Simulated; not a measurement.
# The cost of calculations on C5H8OS

C5H8OS (SMILES CSC1=CCOC1) has 15 atoms, and is taken here as neutral and with spin multiplicity 1. A run at the r²SCAN-D4/def2-SVP level (142 basis functions) finished in 1.5 s, on 4 threads of an Arm Neoverse V2. Every run below took under ten seconds.

Neighbour distances: C–S 1.74 to 1.82 Å, C–O 1.41 to 1.42 Å, C–C 1.33 to 1.50 Å, C–H 1.07 to 1.10 Å. Single points, run with an electronic-structure code. Each one ran with 4 threads of an Arm Neoverse V2.
- r²SCAN-D4 (def2-SVP, 142 functions; no search from other starts): 1.5 s; energy −668.21530 hartree
- HF (STO-3G, 47 functions): 0.16 s; energy −658.69277 hartree

No ratio is drawn from the two times, since the runs differ in settings.

The r²SCAN-D4/def2-SVP run was launched with `dft run input.yaml --threads 4 --pin off --max-ram 7830MiB --events-out events.jsonl --progress --plain --runs-dir runs`.

Each time is the wall time of a single run on a host shared with other jobs, which makes it rough. The program was a development build of December 2026, and later builds may differ in speed. Unless noted, its times include a search for a lower state from other starts. Results belong to these settings; their convergence is not shown here.
